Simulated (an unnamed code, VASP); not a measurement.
# KNaP: results and run times by method

The system is a crystal of composition KNaP. A run at the r²SCAN level (9 atoms, 3×3×4 k mesh) took 23 s in the unnamed code, on 1 thread of an Intel Xeon Platinum 8488C (Sapphire Rapids).

Starting cell: 9 atoms, space group P-62m, edges of 7.953, 7.953 and 4.684 Å, angles of 90°, 90° and 60°, 28.50 Å³ per atom. Relaxation of cell and atoms, computed with VASP 6.6.1. Settings: plane waves to 500 eV with PAW (K_sv, Na_pv, P); a 5×5×7 k mesh; no spin polarisation; PBE. Result: relaxed volume 26.68 Å³/atom, no gap.

Another cell: 9 atoms, space group P-62m, edges of 7.908, 7.908 and 4.657 Å, angles of 90°, 90° and 60°, 28.02 Å³ per atom. Single point with forces, stress and fields on a grid, computed with the unnamed code. Settings: plane waves to 500 eV with PAW; a 3×3×4 k mesh; no spin polarisation. r²SCAN took 23 s on 1 thread of an Intel Xeon Platinum 8488C (Sapphire Rapids). Result: no gap, pressure 0.2 GPa, largest force 0.214 eV/Å.

The r²SCAN run was launched with `dft run input.yaml --threads 1 --pin off --max-ram 2560MiB --backend cpu --events-out ev --progress --plain --runs-dir out`.

Times are wall-clock times, each measured once on a shared host, where other jobs can slow it. The unnamed code was a development build of December 2026, and later builds may differ in speed. The results hold for the settings shown, and need not be converged.
